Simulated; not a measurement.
# C4H6CdI2N6 at 3 levels of theory: results, times and hardware

C4H6CdI2N6 has 19 atoms, and is taken here with a charge of +1 and with spin multiplicity 2. A run at the PBE0-D4/def2-SVP level (253 basis functions) took 62 s, on 6 threads of an Intel Xeon at 2.5 GHz.

Neighbour distances include: Cd–I 2.72 Å, Cd–N 2.39 Å, N–N 1.31 to 1.34 Å, C–N 1.36 to 1.37 Å. Single points, run with an electronic-structure code. Settings: def2-SVP (253 functions); unrestricted; no search from other starts; core potential. Hardware for each run: 6 threads of an Intel Xeon at 2.5 GHz.

| Method | Energy (hartree) | Wall time | Notes |
| --- | --- | --- | --- |
| PBE-D4 | −1246.57564 | 32 s | started from an earlier run |
| HF | −1241.20304 | 69 s | started from an earlier run |
| PBE0-D4 | −1246.60481 | 62 s |  |

No ratio to PBE-D4 is drawn for PBE0-D4, since the runs differ in settings.

The PBE0-D4 run was launched with `dft run in.yaml --threads 6 --pin off --events-out ev --progress --plain --max-ram 7833MiB`.

Times are wall-clock times, each measured once on a shared host, where other jobs can slow it. The program was a development build of December 2026, and later builds may differ in speed. Results belong to these settings; their convergence is not shown here.
